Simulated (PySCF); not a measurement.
The cost of calculations on C7H7NO

C7H7NO (SMILES C#CC#CCN(C)C=O) has 16 atoms, and is taken here as neutral and with spin multiplicity 1. An NMR calculation at the PBE0/pcSseg-1 level (188 basis functions) finished in 24 s in PySCF, on 1 thread of an Arm Neoverse V2.

Neighbour distances: C–O 1.21 Å, C–N 1.34 to 1.45 Å, C–C 1.20 to 1.45 Å, C–H 1.05 to 1.11 Å. NMR calculations with field gradients, run with PySCF 2.14.0 (with in-house routines). Settings: density fitting. Each run used 1 thread of an Arm Neoverse V2.

Method  Basis                     Mean C shielding (ppm)  Mean H shielding (ppm)  HOMO–LUMO gap (eV)  Wall time  Notes
HSE06   MINI (52 functions)       167.2                   26.64                   4.89                12 s       also a triplet excitation
PBE0    pcSseg-1 (188 functions)  110.9                   27.79                   6.45                24 s

No ratio is drawn from the two times, since the runs differ in settings.

Each time is the wall time of a single run on a shared host, where other jobs can slow it. The results hold for the settings shown, and need not be converged.
